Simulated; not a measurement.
# How long does PBE0 take for C68H66?

C68H66 has 134 atoms, and is taken here as neutral and with spin multiplicity 3, which need not be its ground state. A run at the PBE0-D4/def2-SVP level (1282 basis functions) finished in 57 s, on one NVIDIA H100 GPU and 11 threads of an AMD EPYC 7R13 (Zen 3). Every run below took under five minutes.

Neighbour distances: C–C 1.53 to 1.57 Å, C–H 1.10 to 1.11 Å. Single points, run with an electronic-structure code. Settings: def2-SVP (1282 functions); unrestricted; no search from other starts; density fitting. Each run used one NVIDIA H100 GPU and 11 threads of an AMD EPYC 7R13 (Zen 3).
- PBE-D4 (started from an earlier run): 59 s; energy −2626.12759 hartree
- PBE0-D4: 57 s; energy −2626.53361 hartree

No ratio is drawn from the two times, since the runs differ in settings.

The PBE0-D4 run was launched with `dft run in.yaml --threads 11 --pin off --events-out ev --progress --plain --max-ram 174080MiB --backend cuda --devices 0, --max-vram 75GiB`.

Times are wall-clock times, each measured once on a host shared with other jobs, which makes it rough. The program was a development build of December 2026, and later builds may differ in speed. Results belong to these settings; their convergence is not shown here.
